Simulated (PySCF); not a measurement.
# The cost of calculations on Al2H3BrF2

Al2H3BrF2 has 8 atoms, and is taken here as neutral and with spin multiplicity 1. An NMR calculation at the B3LYP/pcSseg-2 level (263 basis functions) finished in 31 s in PySCF, on 1 thread of an Arm Neoverse V2.

Neighbour distances: Al–Br 2.24 Å, Al–Al 2.83 Å, Al–F 1.83 to 1.86 Å, Al–H 1.56 to 1.57 Å. NMR calculations, computed with PySCF 2.14.0 (with in-house routines). Settings: pcSseg-2 (263 functions); density fitting. Each one ran with 1 thread of an Arm Neoverse V2.

| Method | Mean H shielding (ppm) | HOMO–LUMO gap (eV) | Wall time |
| --- | --- | --- | --- |
| B97-D | 27.06 | 5.96 | 33 s |
| PBE | 26.57 | 5.84 | 34 s |
| B3LYP | 27.00 | 7.37 | 31 s |
| PBE0 | 26.79 | 7.88 | 32 s |
| mPW1PW91 | 26.89 | 7.90 | 32 s |

At the same numerical settings on the same kind of machine, PBE0 took about as long as PBE.

Times are wall-clock times, each measured once on a host shared with other jobs, which makes it rough. The results hold for the settings shown, and need not be converged.
